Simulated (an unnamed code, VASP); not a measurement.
# Timings for CsZn4P3: PBEsol and r²SCAN

The system is a crystal of composition CsZn4P3. A relaxation of cell and atoms at the r²SCAN+rVV10 level (8 atoms, 4×6×4 k mesh) finished in 2.4 min in the unnamed code, on 4 threads of an Intel Xeon Platinum 8259CL (Cascade Lake).

Starting cell: 8 atoms, space group Pm, edges of 7.273, 3.944 and 6.282 Å, angles of 90°, 78° and 90°, 22.03 Å³ per atom. Relaxation of cell and atoms, computed with the unnamed code. Settings: plane waves to 500 eV with PAW; a 4×6×4 k mesh; no spin polarisation. r²SCAN+rVV10 took 2.4 min on 4 threads of an Intel Xeon Platinum 8259CL (Cascade Lake). Result: relaxed volume 22.38 Å³/atom, no gap.

The cell is the same as at the start above. Single point with forces and stress, computed with VASP 6.6.1. Settings: plane waves to 500 eV with PAW (Cs_sv, P, Zn); a 4×6×4 k mesh; no spin polarisation; PBEsol. Result: no gap, pressure 0.3 GPa, largest force 0.019 eV/Å.

The r²SCAN+rVV10 run was launched with `dft run input.yaml --threads 4 --pin off --max-ram 4608MiB --backend cpu --events-out ev --progress --plain --runs-dir out`.

Times are wall-clock times, each measured once on a shared host, where other jobs can slow it. The times of the unnamed code are those of a development build of December 2026. Results belong to these settings; their convergence is not shown here.
